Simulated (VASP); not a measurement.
# Pd6Pb4Te4 at 2 levels of theory: results, times and hardware

The system is a disordered cell of composition Pd6Pb4Te4. A run at the r²SCAN level (14 atoms, 3×3×3 shifted k mesh) needed 18 min in VASP, with 1 MPI rank on an AMD EPYC (Zen 5).

Cell: 14 atoms, edges of 7.701, 6.586 and 8.247 Å, angles of 92.3°, 68.5° and 73.4°, 26.29 Å³ per atom. Single point with forces, stress and fields on a grid, run with VASP 6.6.1. Settings: plane waves to 400 eV with PAW (Pb_d, Pd, Te); a 2×3×2 k mesh; no spin polarisation. PBE took 3.7 min with 1 MPI rank on an AMD EPYC (Zen 5). Result: no gap, pressure −2.4 GPa, largest force 1.250 eV/Å.

The forces show that the atoms are well away from equilibrium.

Another structure of this composition: 14 atoms, edges of 8.247, 5.803 and 8.468 Å, angles of 96°, 113.7° and 91°, 26.31 Å³ per atom. Single point with forces, stress and fields on a grid, computed with VASP 6.6.1. Settings: plane waves to 440 eV with PAW (Pb_d, Pd, Te); a 3×3×3 shifted k mesh; no spin polarisation. r²SCAN took 18 min with 1 MPI rank on an AMD EPYC (Zen 5). Result: no gap, pressure −3.5 GPa, largest force 2.059 eV/Å.

The forces show that the atoms are well away from equilibrium. The time of r²SCAN includes a first step with PBE, which took 5.1 min.

Each step of the r²SCAN run was launched with `mpirun -np 1 vasp_std > vasp.out`.

Times are wall-clock times, each measured once on a shared host, where other jobs can slow it. The 2×3×2 mesh is coarse, and a denser one would cost more. The results hold for the settings shown, and need not be converged.
